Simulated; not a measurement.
The cost of calculations on BSiPH5

BSiPH5 has 8 atoms, and is taken here with a charge of +1 and with spin multiplicity 1. A run at the CCSD(T)/def2-TZVP level (135 basis functions) needed 6.3 s, on 1 thread of an Intel Xeon 6975P-C (Granite Rapids). Every run below took under ten seconds.

Neighbour distances include: Si–P 2.23 Å, B–P 1.86 Å, B–Si 2.18 Å, P–H 1.52 Å. Single points, run with an electronic-structure code. Hardware for each run: 1 thread of an Intel Xeon 6975P-C (Granite Rapids).

Method   Basis                       Energy (hartree)  Correlation energy (hartree)  HOMO–LUMO gap (eV)  Wall time  Notes
PBE0     def2-TZVPD (168 functions)  −658.10542        –                             6.31                3.3 s      also forces
CCSD(T)  def2-TZVP (135 functions)   −657.39649        −0.42378                      –                   6.3 s      11 frozen orbitals

No ratio is drawn from the two times, since the runs differ in settings.

The CCSD(T)/def2-TZVP run was launched with:
    dft run input.yaml --threads 1 --pin off --max-ram 2610MiB --events-out events.jsonl --progress --plain --runs-dir runs

Each time is the wall time of a single run on a host shared with other jobs, which makes it rough. The times of the program are those of a development build of December 2026. Unless noted, its times include a search for a lower state from other starts. The results hold for the settings shown, and need not be converged.
